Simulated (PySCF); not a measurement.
# What HCTH407 and PBE0 cost for C6H8O3

C6H8O3 (SMILES O=COC1CCCC1=O) has 17 atoms, and is taken here as neutral and with spin multiplicity 1. An NMR calculation at the PBE0/pcSseg-1 level (193 basis functions) took 28 s in PySCF, on 1 thread of an Arm Neoverse V1. Every run below took under a minute.

Neighbour distances: C–O 1.19 to 1.42 Å, C–C 1.51 to 1.54 Å, C–H 1.09 to 1.10 Å. NMR calculations with field gradients, run with PySCF 2.14.0 (with in-house routines). Settings: density fitting. Each one ran with 1 thread of an Arm Neoverse V1.

| Method | Basis | Mean C shielding (ppm) | Mean H shielding (ppm) | HOMO–LUMO gap (eV) | Wall time | Notes |
| --- | --- | --- | --- | --- | --- | --- |
| HCTH407 | MINI (53 functions) | 155.3 | 26.84 | 3.62 | 12 s | also a triplet excitation |
| PBE0 | pcSseg-1 (193 functions) | 95.7 | 28.33 | 6.39 | 28 s |  |

No ratio is drawn from the two times, since the runs differ in settings.

Each time is the wall time of a single run on a shared host, where other jobs can slow it. The results hold for the settings shown, and need not be converged.
